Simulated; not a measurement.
C30O: results and run times by method

The system is a supercell of composition C30O with a charge of −1 per cell. A run at the HSE06 level (31 atoms, 1×1×1 shifted k mesh) took 20 s, on 8 threads of an Arm Neoverse V1, building on an earlier run. Every run below took under a minute.

Cell: 31 atoms, edges of 6.186 Å, angles of 109.5°, 5.88 Å³ per atom. Single points with forces, computed with an electronic-structure code. Settings: a 1×1×1 shifted k mesh; spin-polarised; total moment held. Each run used 8 threads of an Arm Neoverse V1.

Method  Basis                         Gap (eV)  Largest force (eV/Å)  Net moment (μB)  Wall time  Notes
LDA     PAW (an earlier set), 420 eV  0.33      0.431                 3.00             2.2 s
PBE     PAW (an earlier set), 550 eV  0.70      0.006                 3.00             2.6 s
r²SCAN  PAW (an earlier set), 500 eV  1.53      0.347                 3.00             4.3 s
HSE06   PAW (an earlier set), 420 eV  2.32      0.745                 3.00             20 s       started from an earlier run; also populations, field gradients and analysis of states

No ratio to PBE is drawn for r²SCAN or HSE06, since the runs differ in settings. From LDA to HSE06 the gap goes from 0.33 to 2.32 eV. At one k point in this cell, the results of HSE06 may be off.

The HSE06 run was launched with:
    dft run input.yaml --threads 8 --pin off --max-ram 18841MiB --backend cpu --events-out ev --progress --plain --runs-dir out

Times are wall-clock times, each measured once on a shared host, where other jobs can slow it. The times of the program are those of a development build of December 2026. With spin, its times can include a search for a lower state. Gaps lie between the cell's highest filled and lowest empty level on the k mesh. The 1×1×1 mesh is coarse, and a denser one would cost more. The results hold for the settings shown, and need not be converged.
